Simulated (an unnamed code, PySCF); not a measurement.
# CH12SSi4 at 4 levels of theory: results, times and hardware

CH12SSi4 (SMILES [SiH3]S[SiH2]C([SiH3])[SiH3]) has 18 atoms, and is taken here as neutral and with spin multiplicity 1. A run at the CCSD(T)/def2-SVP level (164 basis functions) took 27 s in the unnamed code, on 4 threads of an Arm Neoverse V1.

Neighbour distances: Si–S 2.16 to 2.18 Å, Si–C 1.89 to 1.90 Å, Si–H 1.49 Å, C–H 1.11 Å. Single points, computed with the unnamed code. Each one ran with 4 threads of an Arm Neoverse V1.
- MP2 (def2-TZVPP, 409 functions; 26 frozen orbitals): 14 s; energy −1599.11446 hartree, correlation energy −0.86352 hartree
- CCSD(T) (def2-SVP, 164 functions; 26 frozen orbitals): 27 s; energy −1598.46410 hartree, correlation energy −0.80742 hartree

No ratio is drawn from the two times, since the runs differ in settings.

Another geometry was used too. Neighbour distances: Si–S 2.15 to 2.16 Å, Si–C 1.87 to 1.89 Å, Si–H 1.49 to 1.50 Å, C–H 1.11 Å. NMR calculation, computed with PySCF 2.14.0 (with in-house routines). Settings: pcSseg-1 (197 functions); density fitting; B3LYP. Result: mean C shielding 198.4 ppm, mean H shielding 27.56 ppm, HOMO–LUMO gap 6.84 eV.

Another geometry was used too. Neighbour distances: Si–S 2.14 to 2.15 Å, Si–C 1.89 to 1.91 Å, Si–H 1.45 to 1.47 Å, C–H 1.09 Å. Single point, run with the unnamed code. Settings: def2-SVP (164 functions); no search from other starts. r²SCAN-D4 took 2.7 s on 4 threads of an Arm Neoverse V1. Result: energy −1600.85555 hartree.

The CCSD(T)/def2-SVP run was launched with `dft run input.yaml --threads 4 --pin off --max-ram 7830MiB --events-out events.jsonl --progress --plain --runs-dir runs`.

Each time is the wall time of a single run on a host shared with other jobs, which makes it rough. The times of the unnamed code are those of a development build of December 2026. Unless noted, its times include a search for a lower state from other starts. The results hold for the settings shown, and need not be converged.
